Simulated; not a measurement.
The cost of calculations on CHClGeN

CHClGeN has 5 atoms, and is taken here as neutral and with spin multiplicity 2. A run at the CCSD(T)/def2-SVP level (83 basis functions) took 23 s, on 1 thread of an Arm Neoverse V2.

Neighbour distances: Ge–Cl 2.15 Å, Ge–N 1.84 Å, C–N 1.18 Å, Ge–H 1.54 Å. Single points, computed with an electronic-structure code. Settings: def2-SVP (83 functions); unrestricted. Each one ran with 1 thread of an Arm Neoverse V2.

Method   Energy (hartree)  Correlation energy (hartree)  Wall time  Notes
PBE      −2629.53810       –                             2.8 s
SVWN5    −2624.72220       –                             1.9 s
r²SCAN   −2630.06694       –                             9.0 s
HF       −2627.28536       –                             1.7 s
B3LYP    −2630.21163       –                             4.2 s
PBE0-D4  −2629.63367       –                             5.1 s
ωB97M-V  −2629.99588       –                             17 s
MP2      −2627.88274       −0.59738                      2.2 s      16 frozen orbitals
CCSD(T)  −2627.92543       −0.64007                      23 s       16 frozen orbitals

No ratio to PBE is drawn for the higher levels, because of different settings or searches for a lower state. MP2 gives 93 % of the correlation energy of CCSD(T).

The CCSD(T) run was launched with:
    dft run input.yaml --threads 1 --pin off --max-ram 3480MiB --events-out events.jsonl --progress --plain --runs-dir runs

Times are wall-clock times, each measured once on a host shared with other jobs, which makes it rough. The times of the program are those of a development build of December 2026. Unless noted, its times include a search for a lower state from other starts. The results hold for the settings shown, and need not be converged.
